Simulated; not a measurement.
# How long does CCSD(T) take for BSnH3S?

BSnH3S has 6 atoms, and is taken here as neutral and with spin multiplicity 1. A run at the CCSD(T)/def2-TZVPP level (165 basis functions) took 43 s, on 2 threads of an Arm Neoverse V2. Every run below took under a minute.

Neighbour distances include: Sn–S 2.60 Å, B–Sn 2.25 Å, B–S 1.96 Å, S–H 1.35 Å. Single points, run with an electronic-structure code. Settings: def2-TZVPP (165 functions); core potential. Each one ran with 2 threads of an Arm Neoverse V2.
- PBE-D4: 2.6 s; energy −638.95611 hartree
- r²SCAN-D4: 4.6 s; energy −639.20075 hartree
- B3LYP-D4: 3.5 s; energy −639.27370 hartree
- PBE0-D4: 2.8 s; energy −639.00082 hartree, HOMO–LUMO gap 2.63 eV
- ωB97M-V: 10 s; energy −639.07453 hartree
- CCSD(T) (10 frozen orbitals): 43 s; energy −637.97483 hartree, correlation energy −0.65499 hartree

At the same numerical settings on the same kind of machine, r²SCAN-D4 took about 1.8 times as long as PBE-D4, ωB97M-V about 3.9 times and CCSD(T) about 17 times.

The CCSD(T) run was launched with `dft run in.yaml --threads 2 --pin off --events-out ev --progress --plain --max-ram 4352MiB`.

Times are wall-clock times, each measured once on a host shared with other jobs, which makes it rough. The times of the program are those of a development build of December 2026. Unless noted, its times include a search for a lower state from other starts. Results belong to these settings; their convergence is not shown here.
